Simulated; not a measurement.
# Al31PO48: results and run times by method

The system is a supercell of composition Al31PO48 with a charge of +2 per cell. A run at the HSE06 level (80 atoms, 1×1×1 k mesh) finished in 17 s, on one NVIDIA H100 GPU and 4 threads of an AMD EPYC 7R13 (Zen 3), building on an earlier run.

Cell: 80 atoms, edges of 10.361 Å, angles of 55.3°, 8.76 Å³ per atom. Single points with forces, run with an electronic-structure code. Settings: no spin polarisation. Hardware for each run: one NVIDIA H100 GPU and 4 threads of an AMD EPYC 7R13 (Zen 3).
- PBE (plane waves to 420 eV with PAW (an earlier set); 2×2×2 shifted mesh; started from an earlier run; also populations and analysis of states): 3.3 s; gap 5.43 eV, largest force 0.049 eV/Å
- r²SCAN (plane waves to 500 eV with PAW (an earlier set); 1×1×1 mesh): 2.0 s; gap 5.97 eV, largest force 0.237 eV/Å
- HSE06 (plane waves to 420 eV with PAW (an earlier set); 1×1×1 mesh; started from an earlier run; also populations and analysis of states): 17 s; gap 7.07 eV, largest force 0.457 eV/Å

No ratio to PBE is drawn for r²SCAN or HSE06, since the runs differ in settings.

Each time is the wall time of a single run on a host shared with other jobs, which makes it rough. Other jobs may have used the GPU too. The program was a development build of December 2026, and later builds may differ in speed. Gaps lie between the cell's highest filled and lowest empty level on the k mesh. The 1×1×1 mesh is coarse, and a denser one would cost more. The results hold for the settings shown, and need not be converged.
